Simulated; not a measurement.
# Timings for C5H3BrO2: HF and r²SCAN

C5H3BrO2 (SMILES O=Cc1ccoc1Br) has 11 atoms, and is taken here as neutral and with spin multiplicity 1. A run at the r²SCAN-D4/def2-SVP level (145 basis functions) finished in 1.7 s, on 4 threads of an Arm Neoverse V2.

Neighbour distances: C–Br 1.86 Å, C–O 1.20 to 1.35 Å, C–C 1.36 to 1.46 Å, C–H 1.07 to 1.11 Å. Single points, computed with an electronic-structure code. Each run used 4 threads of an Arm Neoverse V2.

| Method | Basis | Energy (hartree) | Wall time | Notes |
| --- | --- | --- | --- | --- |
| r²SCAN-D4 | def2-SVP (145 functions) | −2916.14534 | 1.7 s | no search from other starts |
| HF | STO-3G (56 functions) | −2881.07095 | 0.22 s |  |

No cost ratio is given, since the runs differ in settings.

The r²SCAN-D4/def2-SVP run was launched with `dft run input.yaml --threads 4 --pin off --max-ram 7830MiB --events-out events.jsonl --progress --plain --runs-dir runs`.

Each time is the wall time of a single run on a shared host, where other jobs can slow it. The times of the program are those of a development build of December 2026. Unless noted, its times include a search for a lower state from other starts. Results belong to these settings; their convergence is not shown here.
